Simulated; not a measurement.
# Na6P: results and run times by method

Na6P has 7 atoms, and is taken here with a charge of −1 and with spin multiplicity 1. A run at the CCSD(T)/def2-SVPD level (132 basis functions) took 42 s, on 4 threads of an Intel Xeon Platinum 8488C (Sapphire Rapids), building on an earlier run. Every run below took under a minute.

Neighbour distances: Na–P 2.65 to 2.66 Å, Na–Na 3.32 to 4.08 Å. Single points, run with an electronic-structure code. Settings: no search from other starts. Hardware for each run: 4 threads of an Intel Xeon Platinum 8488C (Sapphire Rapids).

| Method | Basis | Energy (hartree) | Correlation energy (hartree) | HOMO–LUMO gap (eV) | Wall time | Notes |
| --- | --- | --- | --- | --- | --- | --- |
| PBE-D4 | def2-TZVPD (253 functions) | −1314.38109 | – | 0.93 | 6.5 s | started from an earlier run; also forces |
| r²SCAN-D4 | def2-TZVPD (253 functions) | −1315.00155 | – | 1.04 | 9.5 s | started from an earlier run |
| HF | STO-3G (63 functions) | −1294.67544 | – | 5.49 | 0.30 s |  |
| BHLYP-D4 | def2-TZVPD (253 functions) | −1315.15590 | – | 2.45 | 8.0 s | started from an earlier run |
| PBE0-D4 | def2-TZVPD (253 functions) | −1314.48367 | – | 1.73 | 10 s | started from an earlier run |
| r²SCANh-D4 | def2-TZVPD (253 functions) | −1314.98105 | – | 1.34 | 11 s | started from an earlier run |
| PBE-QIDH | def2-TZVPD (253 functions) | −1314.16377 | – | – | 10 s | 11 frozen orbitals; started from an earlier run |
| MP2 | def2-TZVPD (253 functions) | −1313.16084 | −1.23799 | – | 8.5 s | 11 frozen orbitals; started from an earlier run |
| CCSD(T) | def2-SVPD (132 functions) | −1311.72894 | −0.26717 | – | 42 s | 11 frozen orbitals; started from an earlier run |

No ratio to PBE-D4/def2-TZVPD is drawn for the higher levels, since the runs differ in settings. The highest filled level lies above zero in at least one run, where the extra charge is then held only by the finite basis.

The CCSD(T)/def2-SVPD run was launched with `dft run in.yaml --threads 4 --pin off --events-out ev --progress --plain --max-ram 4787MiB`.

Times are wall-clock times, each measured once on a host shared with other jobs, which makes it rough. The program was a development build of December 2026, and later builds may differ in speed. Results belong to these settings; their convergence is not shown here.
